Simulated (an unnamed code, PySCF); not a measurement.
What r²SCAN and CCSD(T) cost for C3H7BOSi

C3H7BOSi (SMILES BO[SiH2]C#CC) has 13 atoms, and is taken here as neutral and with spin multiplicity 1. A run at the CCSD(T)/def2-SVP level (123 basis functions) finished in 24 s in the unnamed code, on 2 threads of an Intel Xeon at 2.7 GHz.

Neighbour distances include: Si–O 1.68 Å, Si–C 1.82 Å, B–O 1.35 Å, C–C 1.22 to 1.45 Å. Single points, run with the unnamed code. Each one ran with 2 threads of an Intel Xeon at 2.7 GHz.

Method   Basis                       Energy (hartree)  Correlation energy (hartree)  Wall time  Notes
MP2      def2-TZVPP (295 functions)  −507.22446        −0.92666                      12 s       10 frozen orbitals
CCSD(T)  def2-SVP (123 functions)    −506.77396        −0.83398                      24 s       10 frozen orbitals

No ratio is drawn from the two times, since the runs differ in settings.

Another geometry was used too. Neighbour distances include: Si–O 1.62 Å, Si–C 1.85 Å, B–O 1.31 Å, C–C 1.21 to 1.45 Å. NMR calculation with field gradients, computed with PySCF 2.14.0 (with in-house routines). Settings: pcSseg-1 (144 functions); density fitting; PBE0. Result: mean C shielding 118.9 ppm, mean H shielding 27.70 ppm, HOMO–LUMO gap 7.61 eV.

Neighbour distances include: Si–O 1.62 Å, Si–C 1.85 Å, B–O 1.31 Å, C–C 1.21 to 1.45 Å. Single point, run with the unnamed code. Settings: def2-SVP (123 functions); no search from other starts. r²SCAN-D4 took 2.2 s on 2 threads of an Intel Xeon at 2.7 GHz. Result: energy −507.69264 hartree.

The CCSD(T)/def2-SVP run was launched with:
    dft run input.yaml --threads 2 --pin off --max-ram 4350MiB --events-out events.jsonl --progress --plain --runs-dir runs

Each time is the wall time of a single run on a shared host, where other jobs can slow it. The times of the unnamed code are those of a development build of December 2026. Unless noted, its times include a search for a lower state from other starts. The results hold for the settings shown, and need not be converged.
